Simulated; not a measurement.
InSi2H6Cl at 2 levels of theory: results, times and hardware

InSi2H6Cl (SMILES [SiH3][SiH+][InH2-][Cl]) has 10 atoms, and is taken here as neutral and with spin multiplicity 1. A run at the r²SCAN-D4/def2-SVP level (110 basis functions) needed 2.6 s, on 2 threads of an Intel Xeon Platinum 8259CL (Cascade Lake). Every run below took under ten seconds.

Neighbour distances include: In–Cl 2.29 Å, In–Si 2.67 Å, Si–Si 2.36 Å, In–H 1.70 to 1.73 Å. Single points, computed with an electronic-structure code. Hardware for each run: 2 threads of an Intel Xeon Platinum 8259CL (Cascade Lake).

Method     Basis                     Energy (hartree)  HOMO–LUMO gap (eV)  Wall time  Notes
r²SCAN-D4  def2-SVP (110 functions)  −1232.53369       1.70                2.6 s      no search from other starts; core potential
HF         STO-3G (60 functions)     −6712.18665       –                   0.89 s

No ratio is drawn from the two times, since the runs differ in settings.

The r²SCAN-D4/def2-SVP run was launched with:
    dft run input.yaml --threads 2 --pin off --max-ram 4350MiB --events-out events.jsonl --progress --plain --runs-dir runs

Each time is the wall time of a single run on a shared host, where other jobs can slow it. The program was a development build of December 2026, and later builds may differ in speed. Unless noted, its times include a search for a lower state from other starts. Results belong to these settings; their convergence is not shown here.
